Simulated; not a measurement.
# C2H9BSSi at 11 levels of theory: results, times and hardware

C2H9BSSi has 14 atoms, and is taken here as neutral and with spin multiplicity 1. A run at the CCSD(T)/def2-TZVPP level (303 basis functions) finished in 16 min, on 4 threads of an Arm Neoverse V1.

Neighbour distances include: Si–S 2.27 Å, B–S 2.08 Å, Si–C 1.87 Å, B–Si 1.94 Å. Single points, run with an electronic-structure code. Each run used 4 threads of an Arm Neoverse V1.

| Method | Basis | Energy (hartree) | Correlation energy (hartree) | HOMO–LUMO gap (eV) | Dipole (D) | Wall time | Notes |
| --- | --- | --- | --- | --- | --- | --- | --- |
| LDA | def2-TZVPP (303 functions) | −790.64732 | – | 4.67 | – | 2.1 s |  |
| revPBE-D4 | def2-TZVPP (303 functions) | −794.12187 | – | 4.77 | – | 3.2 s |  |
| B97M-V | def2-TZVPP (303 functions) | −794.09383 | – | 5.18 | – | 14 s |  |
| r²SCAN-D4 | def2-TZVPP (303 functions) | −794.13325 | – | 5.24 | 2.89 | 7.5 s | also forces |
| BHLYP-D4 | def2-TZVPP (303 functions) | −794.19209 | – | 8.46 | – | 5.5 s |  |
| HSE06-D4 | def2-TZVPP (303 functions) | −793.84221 | – | 5.90 | – | 6.0 s |  |
| PBE0-D4 | def2-TZVPP (303 functions) | −793.86438 | – | 6.67 | – | 5.5 s |  |
| B2PLYP | def2-TZVPP (303 functions) | −793.88974 | – | – | – | 10 s | 13 frozen orbitals |
| MP2 | def2-QZVPP (581 functions) | −793.05556 | −0.83437 | – | – | 48 s | 13 frozen orbitals |
| RPA@PBE | def2-TZVPP (303 functions) | −793.50560 | −1.36608 | – | – | 8.5 s | 13 frozen orbitals |
| CCSD(T) | def2-TZVPP (303 functions) | −793.07878 | −0.88251 | – | – | 16 min | 13 frozen orbitals |

At the same numerical settings on the same kind of machine, B2PLYP/def2-TZVPP took about 4.9 times as long as LDA/def2-TZVPP, RPA@PBE/def2-TZVPP about 4.1 times and CCSD(T)/def2-TZVPP about 460 times. No ratio to LDA/def2-TZVPP is drawn for r²SCAN-D4/def2-TZVPP or MP2/def2-QZVPP, since the runs differ in settings.

The CCSD(T)/def2-TZVPP run was launched with `dft run in.yaml --threads 4 --pin off --events-out ev --progress --plain --max-ram 10444MiB`.

Each time is the wall time of a single run on a shared host, where other jobs can slow it. The program was a development build of December 2026, and later builds may differ in speed. Unless noted, its times include a search for a lower state from other starts. The results hold for the settings shown, and need not be converged.
